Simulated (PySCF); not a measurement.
What KT3 and PBE0 cost for C4H5N2O

C4H5N2O (SMILES COc1cnc[n-]1) has 12 atoms, and is taken here with a charge of −1 and with spin multiplicity 1. A TDDFT calculation at the PBE0/def2-SVPD level (183 basis functions) took 21 s in PySCF, on 1 thread of an Arm Neoverse V1. Every run below took under a minute.

Neighbour distances: C–O 1.39 to 1.40 Å, C–N 1.33 to 1.36 Å, C–C 1.37 Å, C–H 1.08 to 1.10 Å. TDDFT calculations with polarisability, computed with PySCF 2.14.0 (with in-house routines). Settings: density fitting. Hardware for each run: 1 thread of an Arm Neoverse V1.

Method  Basis                      Lowest singlet excitation (eV)  HOMO–LUMO gap (eV)  Wall time  Notes
KT3     MINI (40 functions)        6.56                            6.24                4.9 s      1 singlet and 2 triplets
PBE0    def2-SVPD (183 functions)  3.82                            4.66                21 s       6 singlets and 2 triplets

No ratio is drawn from the two times, since the runs differ in settings.

Times are wall-clock times, each measured once on a host shared with other jobs, which makes it rough. Results belong to these settings; their convergence is not shown here.
